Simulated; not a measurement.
# What PBE and CCSD(T) cost for C2H4MgSi

C2H4MgSi has 8 atoms, and is taken here as neutral and with spin multiplicity 1. A run at the CCSD(T)/def2-TZVPP level (192 basis functions) finished in 92 s, on 2 threads of an Intel Xeon at 2.5 GHz. Every run below took under five minutes.

Neighbour distances include: Mg–Si 2.55 Å, Si–C 1.87 Å, Mg–C 2.36 to 2.56 Å, C–C 1.22 Å. Single points, run with an electronic-structure code. Settings: def2-TZVPP (192 functions). Each one ran with 2 threads of an Intel Xeon at 2.5 GHz.
- PBE-D4: 4.2 s; energy −567.76337 hartree
- r²SCAN-D4: 8.0 s; energy −568.03926 hartree
- B3LYP-D4: 5.5 s; energy −568.19783 hartree
- PBE0-D4: 7.0 s; energy −567.81515 hartree, HOMO–LUMO gap 5.54 eV
- ωB97M-V: 16 s; energy −568.06827 hartree
- CCSD(T) (8 frozen orbitals): 92 s; energy −567.25914 hartree, correlation energy −0.69829 hartree

At the same numerical settings on the same kind of machine, r²SCAN-D4 took about 1.9 times as long as PBE-D4, ωB97M-V about 3.8 times and CCSD(T) about 22 times.

The CCSD(T) run was launched with `dft run in.yaml --threads 2 --pin off --events-out ev --progress --plain --max-ram 4352MiB`.

Each time is the wall time of a single run on a shared host, where other jobs can slow it. The program was a development build of December 2026, and later builds may differ in speed. Unless noted, its times include a search for a lower state from other starts. Results belong to these settings; their convergence is not shown here.
